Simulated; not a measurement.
# The cost of calculations on C5H6O2

C5H6O2 (SMILES C=C(C=O)C=CO) has 13 atoms, and is taken here as neutral and with spin multiplicity 1. A run at the CCSD(T)/def2-SVP level (128 basis functions) needed 56 s, on 2 threads of an Intel Xeon at 2.5 GHz (Skylake/Cascade Lake). Every run below took under a minute.

Neighbour distances: C–O 1.22 to 1.32 Å, C–C 1.36 to 1.48 Å, O–H 0.99 Å, C–H 1.09 to 1.11 Å. Single points, computed with an electronic-structure code. Hardware for each run: 2 threads of an Intel Xeon at 2.5 GHz (Skylake/Cascade Lake).

| Method | Basis | Energy (hartree) | Correlation energy (hartree) | Wall time | Notes |
| --- | --- | --- | --- | --- | --- |
| MP2 | def2-TZVPP (301 functions) | −343.91189 | −1.26238 | 33 s | 7 frozen orbitals |
| CCSD(T) | def2-SVP (128 functions) | −343.35857 | −1.10606 | 56 s | 7 frozen orbitals |

No cost ratio is given, since the runs differ in settings.

Another geometry was used too. Neighbour distances: C–O 1.21 to 1.32 Å, C–C 1.34 to 1.47 Å, O–H 0.99 Å, C–H 1.08 to 1.10 Å. Single point, run with an electronic-structure code. Settings: def2-SVP (128 functions); no search from other starts. r²SCAN-D4 took 5.4 s on 2 threads of an Intel Xeon at 2.5 GHz (Skylake/Cascade Lake). Result: energy −344.10359 hartree, HOMO–LUMO gap 2.50 eV.

The CCSD(T)/def2-SVP run was launched with `dft run input.yaml --threads 2 --pin off --max-ram 5220MiB --events-out events.jsonl --progress --plain --runs-dir runs`.

Each time is the wall time of a single run on a shared host, where other jobs can slow it. The program was a development build of December 2026, and later builds may differ in speed. Unless noted, its times include a search for a lower state from other starts. Results belong to these settings; their convergence is not shown here.
